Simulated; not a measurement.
# The cost of calculations on C2HFGe

C2HFGe has 5 atoms, and is taken here as neutral and with spin multiplicity 1. A run at the CCSD(T)/def2-SVP level (79 basis functions) needed 6.3 s, on 1 thread of an Arm Neoverse V1.

Neighbour distances: Ge–F 1.76 Å, Ge–C 1.95 Å, C–C 1.22 Å, C–H 1.08 Å. Single points, computed with an electronic-structure code. Settings: def2-SVP (79 functions). Hardware for each run: 1 thread of an Arm Neoverse V1.

| Method | Energy (hartree) | Correlation energy (hartree) | Wall time | Notes |
| --- | --- | --- | --- | --- |
| PBE | −2252.70621 | – | 1.4 s |  |
| SVWN5 | −2248.72212 | – | 0.91 s |  |
| r²SCAN | −2253.11197 | – | 3.6 s |  |
| HF | −2250.67480 | – | 0.93 s |  |
| B3LYP | −2253.25849 | – | 2.2 s |  |
| PBE0-D4 | −2252.75829 | – | 2.2 s |  |
| ωB97M-V | −2253.04767 | – | 10 s |  |
| B2PLYP | −2252.68537 | – | 3.6 s | 12 frozen orbitals |
| MP2 | −2251.31273 | −0.63792 | 1.3 s | 12 frozen orbitals |
| RPA@PBE | −2251.57835 | −0.95416 | 3.3 s | 12 frozen orbitals |
| CCSD(T) | −2251.34600 | −0.67120 | 6.3 s | 12 frozen orbitals |

With matching settings and hardware, B2PLYP took about 2.6 times as long as PBE, MP2 about as long and RPA@PBE about 2.3 times. No ratio to PBE is drawn for r²SCAN, ωB97M-V or CCSD(T), since the runs differ in settings. MP2 gives 95 % of the correlation energy of CCSD(T).

The CCSD(T) run was launched with `dft run molecule.yaml --threads 1 --pin off --max-ram 3480MiB --events-out events.jsonl --progress --plain --runs-dir runs`.

Times are wall-clock times, each measured once on a shared host, where other jobs can slow it. The times of the program are those of a development build of December 2026. Unless noted, its times include a search for a lower state from other starts. Results belong to these settings; their convergence is not shown here.
